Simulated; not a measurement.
# CH4BFSe: results and run times by method

CH4BFSe (SMILES B[Se]CF) has 8 atoms, and is taken here as neutral and with spin multiplicity 1. A run at the CCSD(T)/def2-TZVPP level (197 basis functions) needed 2.5 min, on 2 threads of an Arm Neoverse V1.

Neighbour distances include: C–Se 1.96 Å, B–Se 1.89 Å, C–F 1.37 Å, C–H 1.09 Å. Single points, computed with an electronic-structure code. Each one ran with 2 threads of an Arm Neoverse V1.

| Method | Basis | Energy (hartree) | Correlation energy (hartree) | HOMO–LUMO gap (eV) | Dipole (D) | Wall time | Notes |
| --- | --- | --- | --- | --- | --- | --- | --- |
| LDA | def2-TZVPP (197 functions) | −2562.09205 | – | 4.35 | – | 1.7 s |  |
| revPBE-D4 | def2-TZVPP (197 functions) | −2566.58467 | – | 4.45 | – | 3.1 s |  |
| B97M-V | def2-TZVPP (197 functions) | −2566.35475 | – | 4.94 | – | 14 s |  |
| r²SCAN-D4 | def2-TZVPP (197 functions) | −2566.72489 | – | 4.95 | 1.46 | 7.0 s | also forces |
| HSE06-D4 | def2-TZVPP (197 functions) | −2566.35241 | – | 5.61 | – | 4.4 s |  |
| PBE0-D4 | def2-TZVPP (197 functions) | −2566.35799 | – | 6.38 | – | 4.1 s |  |
| r²SCAN0-D4 | def2-TZVPP (197 functions) | −2566.69877 | – | 6.72 | – | 7.0 s |  |
| B2PLYP | def2-TZVPP (197 functions) | −2566.32296 | – | – | – | 7.5 s | 12 frozen orbitals |
| MP2 | def2-QZVPP (380 functions) | −2565.42075 | −1.14212 | – | – | 28 s | 12 frozen orbitals |
| RPA@PBE | def2-TZVPP (197 functions) | −2565.43983 | −1.26982 | – | – | 6.5 s | 12 frozen orbitals |
| CCSD(T) | def2-TZVPP (197 functions) | −2565.07900 | −0.85496 | – | – | 2.5 min | 12 frozen orbitals |

On like hardware and at like settings, B2PLYP/def2-TZVPP took about 4.5 times as long as LDA/def2-TZVPP, RPA@PBE/def2-TZVPP about 3.9 times and CCSD(T)/def2-TZVPP about 89 times. No ratio to LDA/def2-TZVPP is drawn for r²SCAN-D4/def2-TZVPP or MP2/def2-QZVPP, since the runs differ in settings.

The CCSD(T)/def2-TZVPP run was launched with `dft run in.yaml --threads 2 --pin off --events-out ev --progress --plain --max-ram 4352MiB`.

Times are wall-clock times, each measured once on a host shared with other jobs, which makes it rough. The program was a development build of December 2026, and later builds may differ in speed. Unless noted, its times include a search for a lower state from other starts. The results hold for the settings shown, and need not be converged.
